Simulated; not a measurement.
# Cs2I2 at 9 levels of theory: results, times and hardware

Cs2I2 has 4 atoms, and is taken here as neutral and with spin multiplicity 5, which need not be its ground state. A run at the RPA@PBE/def2-TZVP level (158 basis functions) finished in 23 s, on 4 threads of an Arm Neoverse V2, building on an earlier run. Every run below took under five minutes.

No bond of normal length joins Cs, Cs, I and I, which come within 5.17 Å. Single points, computed with an electronic-structure code. Settings: def2-TZVP (158 functions); unrestricted; no search from other starts; core potential; started from an earlier run. Each one ran with 4 threads of an Arm Neoverse V2.

| Method | Energy (hartree) | Correlation energy (hartree) | Wall time | Notes |
| --- | --- | --- | --- | --- |
| PBE-D4 | −635.64188 | – | 11 s |  |
| revPBE-D4 | −635.80701 | – | 11 s |  |
| B97M-V | −635.64428 | – | 63 s |  |
| r²SCAN-D4 | −635.89325 | – | 25 s |  |
| BHLYP-D4 | −635.46696 | – | 16 s |  |
| PBE0-D4 | −635.68120 | – | 13 s |  |
| ωB97M-V | −635.46391 | – | 86 s |  |
| MP2 | −634.17303 | −1.15054 | 3.9 s | 8 frozen orbitals |
| RPA@PBE | −634.52215 | −1.52487 | 23 s | 8 frozen orbitals |

No ratio to PBE-D4 is drawn for the higher levels, because of a start from an earlier run.

The RPA@PBE run was launched with `dft run in.yaml --threads 4 --pin off --events-out ev --progress --plain --max-ram 3916MiB`.

Times are wall-clock times, each measured once on a shared host, where other jobs can slow it. The times of the program are those of a development build of December 2026. Results belong to these settings; their convergence is not shown here.
